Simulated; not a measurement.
Timings for CuSn24Se24: PBE, HSE06 and more

The system is a supercell of composition CuSn24Se24. A run at the HSE06 level (49 atoms, 1×1×1 shifted k mesh) finished in 63 s, on one NVIDIA H100 GPU and 2 threads of an AMD EPYC 7R13 (Zen 3).

Cell: 49 atoms, edges of 11.812, 12.624 and 9.117 Å, angles of 90°, 27.74 Å³ per atom. Single points with forces, run with an electronic-structure code. Settings: spin-polarised; total moment held. Each run used one NVIDIA H100 GPU and 2 threads of an AMD EPYC 7R13 (Zen 3).

Method  Basis                         k mesh         Gap (eV)  Largest force (eV/Å)  Net moment (μB)  Wall time
PBE     PAW (an earlier set), 420 eV  2×2×2 shifted  none      0.134                 1.00             12 s
r²SCAN  PAW (an earlier set), 500 eV  1×1×1 shifted  0.15      0.253                 1.00             6.9 s
HSE06   PAW (an earlier set), 420 eV  1×1×1 shifted  –         0.253                 –                63 s

No ratio to PBE is drawn for r²SCAN or HSE06, since the runs differ in settings. At one k point in this cell, the results of HSE06 may be off.

Each time is the wall time of a single run on a shared host, where other jobs can slow it. Other jobs may have used the GPU too. The times of the program are those of a development build of December 2026. With spin, its times can include a search for a lower state. Gaps lie between the cell's highest filled and lowest empty level on the k mesh. The results hold for the settings shown, and need not be converged.
